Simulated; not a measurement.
# CsAl2 at 2 levels of theory: results, times and hardware

The system is a crystal of composition CsAl2. A relaxation of cell and atoms at the r²SCAN level (6 atoms, 4×4×4 k mesh) finished in 2.6 min, on 1 thread of an Intel Xeon 6975P-C (Granite Rapids). Every run below took under five minutes.

Starting cell: 6 atoms, space group P4_2/nmc, edges of 4.821, 4.821 and 6.941 Å, angles of 90°, 26.89 Å³ per atom. Relaxations of cell and atoms, computed with an electronic-structure code. Settings: a 4×4×4 k mesh; no spin polarisation.
- PBE (plane waves to 420 eV with PAW): 2.1 min on 1 thread of an Arm Neoverse V1; relaxed volume 34.57 Å³/atom, no gap
- r²SCAN (plane waves to 500 eV with PAW): 2.6 min on 1 thread of an Intel Xeon 6975P-C (Granite Rapids); relaxed volume 34.23 Å³/atom, no gap

No cost ratio is given, since the runs differ in hardware and settings.

The r²SCAN run was launched with `dft run input.yaml --threads 1 --pin off --max-ram 2560MiB --backend cpu --events-out ev --progress --plain --runs-dir out`.

Times are wall-clock times, each measured once on a shared host, where other jobs can slow it. The times of the program are those of a development build of December 2026. The results hold for the settings shown, and need not be converged.
